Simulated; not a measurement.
What PBE and full CI cost for InH3

InH3 has 4 atoms, and is taken here as neutral and with spin multiplicity 5, which need not be its ground state. A run at the full CI/def2-SVP level (41 basis functions) finished in 2.1 min, on 1 thread of an Arm Neoverse V2. Every run below took under five minutes.

Neighbour distances: In–H 1.76 Å, H–H 0.77 Å. No bond of normal length joins InH and H2, which come within 2.40 Å. Single points, run with an electronic-structure code. Settings: core potential.

Method               Basis                      Energy (hartree)  Correlation energy (hartree)  Dipole (D)  Wall time  Hardware                         Notes
BLYP                 def2-SVP (41 functions)    −191.50208        –                             –           0.72 s     1 thread, Arm Neoverse V2        unrestricted
PBE                  def2-SVP (41 functions)    −191.55821        –                             –           0.72 s     1 thread, Arm Neoverse V2        unrestricted
B97M-V               def2-SVP (41 functions)    −191.54504        –                             –           3.9 s      1 thread, Arm Neoverse V2        unrestricted
r²SCAN               def2-SVP (41 functions)    −191.64373        –                             2.45        2.0 s      1 thread, Arm Neoverse V2        unrestricted; also forces
HF                   def2-SVP (41 functions)    −190.65394        –                             –           0.30 s     1 thread, Arm Neoverse V2        unrestricted
B3LYP                def2-SVP (41 functions)    −191.63227        –                             –           1.2 s      1 thread, Arm Neoverse V2        unrestricted
PBE0                 def2-SVP (41 functions)    −191.56760        –                             2.38        1.4 s      1 thread, Arm Neoverse V2        unrestricted; also forces
ωB97M-V              def2-SVP (41 functions)    −191.48804        –                             2.41        6.0 s      1 thread, Arm Neoverse V2        unrestricted; also forces
B2PLYP               def2-SVP (41 functions)    −191.27264        –                             –           1.1 s      1 thread, Arm Neoverse V2        9 frozen orbitals; unrestricted
MP2                  def2-SVP (41 functions)    −190.73195        −0.08112                      –           0.27 s     1 thread, Arm Neoverse V2        no frozen orbitals; restricted open-shell; no search from other starts
RPA@PBE              def2-SVP (41 functions)    −190.75383        −0.12554                      –           1.1 s      1 thread, Arm Neoverse V2        9 frozen orbitals; unrestricted
FIC-NEVPT4(SD)(4,6)  def2-SVP (41 functions)    −190.70163        –                             –           3.2 s      1 thread, Intel Xeon at 2.5 GHz  frozen core; restricted open-shell; no search from other starts
CCSD                 def2-SVP (41 functions)    −190.70563        −0.05169                      –           0.81 s     1 thread, Arm Neoverse V2        9 frozen orbitals; unrestricted
CCSD(T)              def2-SVP (41 functions)    −190.70596        −0.05202                      –           1.6 s      1 thread, Arm Neoverse V2        9 frozen orbitals; unrestricted; also forces
CCSD(T)              def2-TZVPP (92 functions)  −190.73078        −0.06350                      –           41 s       1 thread, Intel Xeon at 2.5 GHz  9 frozen orbitals; unrestricted; also forces
CCSDT(Q)             def2-SVP (41 functions)    −190.70610        −0.05216                      –           4.0 s      1 thread, Arm Neoverse V2        9 frozen orbitals; unrestricted
full CI              def2-SVP (41 functions)    −190.70347        –                             –           2.1 min    1 thread, Arm Neoverse V2        9 frozen orbitals; restricted open-shell

No ratio to PBE/def2-SVP is drawn for the higher levels, because of different hardware or settings or searches for a lower state. CCSDT(Q)/def2-SVP lies 0.14 millihartree below CCSD(T)/def2-SVP.

The full CI/def2-SVP run was launched with:
    dft run in.yaml --threads 1 --pin off --events-out ev --progress --plain --max-ram 2393MiB

Each time is the wall time of a single run on a shared host, where other jobs can slow it. The times of the program are those of a development build of December 2026. Unless noted, its times include a search for a lower state from other starts. The results hold for the settings shown, and need not be converged.
